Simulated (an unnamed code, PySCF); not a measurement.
# The cost of calculations on C5H5FN2S

C5H5FN2S (SMILES C=C(F)c1nc(C)ns1) has 14 atoms, and is taken here as neutral and with spin multiplicity 1. A run at the CCSD(T)/def2-SVP level (155 basis functions) needed 61 s in the unnamed code, on 4 threads of an Arm Neoverse V1.

Neighbour distances include: N–S 1.65 Å, C–S 1.73 Å, C–F 1.34 Å, C–N 1.30 to 1.37 Å. Single points, run with the unnamed code. Hardware for each run: 4 threads of an Arm Neoverse V1.

| Method | Basis | Energy (hartree) | Correlation energy (hartree) | Wall time | Notes |
| --- | --- | --- | --- | --- | --- |
| MP2 | def2-TZVPP (360 functions) | −799.86613 | −1.61057 | 16 s | 13 frozen orbitals |
| CCSD(T) | def2-SVP (155 functions) | −799.03413 | −1.39133 | 61 s | 13 frozen orbitals |

No cost ratio is given, since the runs differ in settings.

Another geometry was used too. Neighbour distances include: N–S 1.62 Å, C–S 1.75 Å, C–F 1.35 Å, C–N 1.30 to 1.35 Å. NMR calculation, computed with PySCF 2.14.0 (with in-house routines). Settings: pcSseg-1 (185 functions); density fitting; B3LYP. Result: mean C shielding 49.0 ppm, mean H shielding 27.81 ppm, HOMO–LUMO gap 4.85 eV.

Neighbour distances include: N–S 1.62 Å, C–S 1.75 Å, C–F 1.35 Å, C–N 1.30 to 1.35 Å. Single point, run with the unnamed code. Settings: def2-SVP (155 functions); no search from other starts. r²SCAN-D4 took 2.6 s on 4 threads of an Arm Neoverse V1. Result: energy −800.39270 hartree.

The CCSD(T)/def2-SVP run was launched with `dft run input.yaml --threads 4 --pin off --max-ram 7830MiB --events-out events.jsonl --progress --plain --runs-dir runs`.

Each time is the wall time of a single run on a host shared with other jobs, which makes it rough. The times of the unnamed code are those of a development build of December 2026. Unless noted, its times include a search for a lower state from other starts. The results hold for the settings shown, and need not be converged.
